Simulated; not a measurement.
# Timings for Sn2GeO2: PBE and r²SCAN

The system is a crystal of composition Sn2GeO2. A run at the r²SCAN level (5 atoms, 8×8×6 k mesh) took 33 s, on 1 thread of an Intel Xeon at 2.7 GHz.

Cell: 5 atoms, space group P4mm, edges of 3.843, 3.843 and 6.357 Å, angles of 90°, 18.78 Å³ per atom. Single points with forces and stress, run with an electronic-structure code. Settings: an 8×8×6 k mesh; no spin polarisation. Each run used 1 thread of an Intel Xeon at 2.7 GHz.
- PBE (plane waves to 420 eV with PAW; also bands on a path, DOS, Bader charges, populations and fields on a grid): 1.9 min; no gap, pressure 0.0 GPa, largest force 0.001 eV/Å
- r²SCAN (plane waves to 500 eV with PAW): 33 s; no gap, pressure −4.1 GPa, largest force 0.374 eV/Å

No ratio is drawn from the two times, since the runs differ in settings.

The r²SCAN run was launched with `dft run input.yaml --threads 1 --pin off --max-ram 2560MiB --backend cpu --events-out ev --progress --plain --runs-dir out`.

Times are wall-clock times, each measured once on a shared host, where other jobs can slow it. The times of the program are those of a development build of December 2026. Results belong to these settings; their convergence is not shown here.
